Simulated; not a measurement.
# C3H8AlCl at 11 levels of theory: results, times and hardware

C3H8AlCl (SMILES CC(Cl)[CH2][AlH2]) has 13 atoms, and is taken here as neutral and with spin multiplicity 1. A run at the CCSD(T)/def2-TZVPP level (289 basis functions) took 1.8 min, on 4 threads of an Intel Xeon Platinum 8581C (Emerald Rapids).

Neighbour distances include: C–Cl 1.82 Å, Al–C 1.97 Å, C–C 1.51 Å, Al–H 1.59 Å. Single points, computed with an electronic-structure code. Each run used 4 threads of an Intel Xeon Platinum 8581C (Emerald Rapids).

| Method | Basis | Energy (hartree) | Correlation energy (hartree) | HOMO–LUMO gap (eV) | Dipole (D) | Wall time | Notes |
| --- | --- | --- | --- | --- | --- | --- | --- |
| LDA | def2-TZVPP (289 functions) | −818.13233 | – | 3.97 | – | 1.1 s |  |
| BLYP-D4 | def2-TZVPP (289 functions) | −821.76232 | – | 4.06 | – | 1.8 s |  |
| B97M-V | def2-TZVPP (289 functions) | −821.64974 | – | 4.59 | – | 5.5 s |  |
| r²SCAN-D4 | def2-TZVPP (289 functions) | −821.68408 | – | 4.71 | 1.76 | 3.3 s | also forces |
| CAM-B3LYP-D4 | def2-TZVPP (289 functions) | −821.77250 | – | 8.42 | – | 3.0 s |  |
| HSE06-D4 | def2-TZVPP (289 functions) | −821.38700 | – | 5.39 | – | 2.8 s |  |
| PBE0-D4 | def2-TZVPP (289 functions) | −821.40926 | – | 6.16 | – | 2.5 s |  |
| PBE-QIDH | def2-TZVPP (289 functions) | −821.21451 | – | – | – | 4.5 s | 13 frozen orbitals |
| MP2 | def2-QZVPP (551 functions) | −820.61462 | −0.85800 | – | – | 21 s | 13 frozen orbitals |
| RPA@PBE | def2-TZVPP (289 functions) | −821.05085 | −1.37514 | – | – | 4.1 s | 13 frozen orbitals |
| CCSD(T) | def2-TZVPP (289 functions) | −820.62638 | −0.89531 | – | – | 1.8 min | 13 frozen orbitals |

With matching settings and hardware, PBE-QIDH/def2-TZVPP took about 4.1 times as long as LDA/def2-TZVPP, RPA@PBE/def2-TZVPP about 3.7 times and CCSD(T)/def2-TZVPP about 95 times. No ratio to LDA/def2-TZVPP is drawn for r²SCAN-D4/def2-TZVPP or MP2/def2-QZVPP, since the runs differ in settings.

The CCSD(T)/def2-TZVPP run was launched with `dft run in.yaml --threads 4 --pin off --events-out ev --progress --plain --max-ram 10444MiB`.

Times are wall-clock times, each measured once on a host shared with other jobs, which makes it rough. The times of the program are those of a development build of December 2026. Unless noted, its times include a search for a lower state from other starts. Results belong to these settings; their convergence is not shown here.
